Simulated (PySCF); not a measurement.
# The cost of calculations on C6H8O2

C6H8O2 (SMILES O=CC1CC=COC1) has 16 atoms, and is taken here as neutral and with spin multiplicity 1. An NMR calculation at the PBE0/pcSseg-1 level (176 basis functions) needed 15 s in PySCF, on 1 thread of an AMD EPYC 9R45 (Zen 5). Every run below took under a minute.

Neighbour distances: C–O 1.20 to 1.41 Å, C–C 1.33 to 1.54 Å, C–H 1.08 to 1.11 Å. NMR calculation with field gradients, run with PySCF 2.14.0 (with in-house routines). Settings: pcSseg-1 (176 functions); density fitting. PBE0 took 15 s on 1 thread of an AMD EPYC 9R45 (Zen 5). Result: mean C shielding 86.3 ppm, mean H shielding 27.10 ppm, HOMO–LUMO gap 5.81 eV.

Neighbour distances: C–O 1.20 to 1.41 Å, C–C 1.33 to 1.54 Å, C–H 1.08 to 1.11 Å. NMR calculation, run with PySCF 2.14.0 (with in-house routines). Settings: pcSseg-1 (176 functions); density fitting; continuum solvent, tetrahydrofuran. CAM-B3LYP took 28 s on 1 thread of an Intel Xeon 6975P-C (Granite Rapids). Result: mean C shielding 81.5 ppm, mean H shielding 27.08 ppm, HOMO–LUMO gap 8.40 eV.

Each time is the wall time of a single run on a host shared with other jobs, which makes it rough. The results hold for the settings shown, and need not be converged.
